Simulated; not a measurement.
# What revPBE0 and PBE0 cost for AlSiH4O

AlSiH4O (SMILES [AlH][O][SiH3]) has 7 atoms, and is taken here as neutral and with spin multiplicity 4, which need not be its ground state. A run at the PBE0-D3(BJ)-ATM/def2-mTZVPP level (93 basis functions) finished in 7.5 s, on 2 threads of an AMD EPYC 7R13 (Zen 3).

Neighbour distances: Si–O 1.63 Å, Al–O 1.69 Å, Si–H 1.49 Å, Al–H 1.61 Å. Single point, run with an electronic-structure code. Settings: ANO-RCC-VTZP (154 functions); unrestricted. revPBE0 took 14 s on 2 threads of an AMD EPYC 7R13 (Zen 3). Result: energy −610.39684 hartree.

Another geometry was used too. Neighbour distances: Si–O 1.61 Å, Al–O 1.67 Å, Si–H 1.43 to 1.52 Å, Al–H 1.63 Å. The geometry need not be a minimum. Single point with forces, computed with an electronic-structure code. Settings: def2-mTZVPP (93 functions); unrestricted. PBE0-D3(BJ)-ATM took 7.5 s on 2 threads of an AMD EPYC 7R13 (Zen 3). Result: energy −609.08849 hartree, dipole 1.94 D.

The PBE0-D3(BJ)-ATM/def2-mTZVPP run was launched with `dft run in.yaml --threads 2 --pin off --events-out ev --progress --plain --max-ram 22528MiB --backend cpu`.

Each time is the wall time of a single run on a shared host, where other jobs can slow it. The times of the program are those of a development build of December 2026. Unless noted, its times include a search for a lower state from other starts. The results hold for the settings shown, and need not be converged.
